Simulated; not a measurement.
# How long does CCSD(T) take for InSi2HCl2?

InSi2HCl2 has 6 atoms, and is taken here as neutral and with spin multiplicity 1. A run at the CCSD(T)/def2-SVP level (103 basis functions) finished in 35 s, on 1 thread of an AMD EPYC (Zen 3).

Neighbour distances include: In–Cl 2.86 Å, In–Si 3.01 Å, Si–Cl 2.08 to 2.28 Å, Si–Si 2.23 Å. Single points, run with an electronic-structure code. Settings: core potential. Each run used 1 thread of an AMD EPYC (Zen 3).
- PBE0 (def2-TZVPD, 243 functions; also forces): 65 s; energy −1689.70702 hartree, HOMO–LUMO gap 2.95 eV, dipole 2.82 D
- MP2 (def2-TZVPP, 232 functions; 24 frozen orbitals): 37 s; energy −1687.63985 hartree, correlation energy −0.87695 hartree
- CCSD(T) (def2-SVP, 103 functions; 24 frozen orbitals): 35 s; energy −1686.82671 hartree, correlation energy −0.58867 hartree

No ratio to PBE0/def2-TZVPD is drawn for MP2/def2-TZVPP or CCSD(T)/def2-SVP, since the runs differ in settings.

The CCSD(T)/def2-SVP run was launched with `dft run input.yaml --threads 1 --pin off --max-ram 2610MiB --events-out events.jsonl --progress --plain --runs-dir runs`.

Each time is the wall time of a single run on a shared host, where other jobs can slow it. The times of the program are those of a development build of December 2026. Unless noted, its times include a search for a lower state from other starts. The results hold for the settings shown, and need not be converged.
